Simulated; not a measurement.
# What HF and r²SCAN cost for CClLiSi

CClLiSi (SMILES [Li][Si]#CCl) has 4 atoms, and is taken here as neutral and with spin multiplicity 1. A run at the r²SCAN-D4/def2-SVP level (59 basis functions) finished in 5.1 s, on 1 thread of an Intel Xeon at 2.5 GHz (Skylake/Cascade Lake). Every run below took under ten seconds.

Neighbour distances: C–Cl 1.70 Å, Si–C 1.70 Å, Li–Si 2.42 Å. Single points, run with an electronic-structure code. Hardware for each run: 1 thread of an Intel Xeon at 2.5 GHz (Skylake/Cascade Lake).
- r²SCAN-D4 (def2-SVP, 59 functions; no search from other starts): 5.1 s; energy −794.85824 hartree
- HF (STO-3G, 28 functions): 2.0 s; energy −784.73499 hartree

No ratio is drawn from the two times, since the runs differ in settings. A busy host probably lengthened the runs of r²SCAN-D4/def2-SVP and HF/STO-3G.

The r²SCAN-D4/def2-SVP run was launched with `dft run input.yaml --threads 1 --pin off --max-ram 2610MiB --events-out events.jsonl --progress --plain --runs-dir runs`.

Times are wall-clock times, each measured once on a host shared with other jobs, which makes it rough. The times of the program are those of a development build of December 2026. Unless noted, its times include a search for a lower state from other starts. Results belong to these settings; their convergence is not shown here.
